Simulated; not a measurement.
# How long does MP2 take for C10H10O2Ru?

C10H10O2Ru has 23 atoms, and is taken here as neutral and with spin multiplicity 3, which need not be its ground state. A run at the MP2/def2-SVP level (249 basis functions) needed 25 s, on 4 threads of an Arm Neoverse V2, building on an earlier run.

Neighbour distances: Ru–C 1.84 to 2.64 Å, C–O 1.17 Å, C–C 1.37 to 1.49 Å, C–H 1.10 to 1.12 Å. Single points, computed with an electronic-structure code. Settings: unrestricted; no search from other starts. Each run used 4 threads of an Arm Neoverse V2.

| Method | Basis | Energy (hartree) | Correlation energy (hartree) | Wall time | Notes |
| --- | --- | --- | --- | --- | --- |
| LDA | def2-SVP (249 functions) | −627.24906 | – | 6.0 s | core potential; started from an earlier run |
| PBE-D4 | def2-SVP (249 functions) | −631.43741 | – | 12 s | core potential; started from an earlier run |
| B97M-V | def2-SVP (249 functions) | −631.96022 | – | 57 s | core potential; started from an earlier run |
| r²SCAN-D4 | def2-SVP (249 functions) | −631.77344 | – | 31 s | core potential; started from an earlier run |
| HF | STO-3G (97 functions) | −4925.21992 | – | 5.5 s |  |
| PBE0-D4 | def2-SVP (249 functions) | −631.39569 | – | 21 s | core potential; started from an earlier run |
| MP2 | def2-SVP (249 functions) | −629.99537 | −2.16307 | 25 s | 12 frozen orbitals; core potential; started from an earlier run |

No ratio to PBE-D4/def2-SVP is drawn for the higher levels, because of a start from an earlier run. ⟨S²⟩ of the unrestricted determinant reaches 2.56, against 2.00 for a pure spin state.

The MP2/def2-SVP run was launched with `dft run in.yaml --threads 4 --pin off --events-out ev --progress --plain --max-ram 6963MiB`.

Times are wall-clock times, each measured once on a host shared with other jobs, which makes it rough. The program was a development build of December 2026, and later builds may differ in speed. Results belong to these settings; their convergence is not shown here.
